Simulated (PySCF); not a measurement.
# Timings for C3H4FNOS: X3LYP and PBE0

C3H4FNOS (SMILES CS(=O)C(F)C#N) has 11 atoms, and is taken here as neutral and with spin multiplicity 1. An NMR calculation at the PBE0/pcSseg-1 level (146 basis functions) finished in 12 s in PySCF, on 1 thread of an Arm Neoverse V2. Every run below took under a minute.

Neighbour distances include: S–O 1.45 Å, C–S 1.84 to 1.94 Å, C–F 1.36 Å, C–N 1.14 Å. NMR calculations, computed with PySCF 2.14.0 (with in-house routines). Settings: density fitting. Each run used 1 thread of an Arm Neoverse V2.
- PBE0 (pcSseg-1, 146 functions; also field gradients): 12 s; mean C shielding 102.1 ppm, mean H shielding 28.20 ppm, HOMO–LUMO gap 6.56 eV
- X3LYP (aug-pcSseg-1, 225 functions): 22 s; mean C shielding 95.4 ppm, mean H shielding 28.28 ppm, HOMO–LUMO gap 6.24 eV

No cost ratio is given, since the runs differ in settings.

Times are wall-clock times, each measured once on a shared host, where other jobs can slow it. Results belong to these settings; their convergence is not shown here.
